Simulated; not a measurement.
C4H12ClNSi: results and run times by method

C4H12ClNSi has 19 atoms, and is taken here as neutral and with spin multiplicity 1. A geometry optimisation at the CAM-B3LYP/STO-3G level (55 basis functions) finished in 7.3 min, on 1 thread of an Intel Xeon at 2.5 GHz (Skylake/Cascade Lake). Every run below took under ten minutes.

Neighbour distances at the start include: Si–Cl 2.13 Å, Si–N 1.82 Å, Si–C 1.87 Å, C–N 1.47 Å. Geometry optimisations, run with an electronic-structure code. Settings: STO-3G (55 functions).

Method     Energy (hartree)  Dipole (D)  Wall time  Hardware
r²SCAN-D4  −953.09625        3.73        1.7 min    2 threads, Arm Neoverse V1
CAM-B3LYP  −953.06936        2.85        7.3 min    1 thread, Intel Xeon at 2.5 GHz (Skylake/Cascade Lake)

No cost ratio is given, since the runs differ in hardware.

The CAM-B3LYP run was launched with:
    dft run input.yaml --threads 1 --pin off --max-ram 2048MiB --backend cpu --events-out ev --progress --plain --runs-dir out

Times are wall-clock times, each measured once on a shared host, where other jobs can slow it. The times of the program are those of a development build of December 2026. Unless noted, its times include a search for a lower state from other starts. Results belong to these settings; their convergence is not shown here.
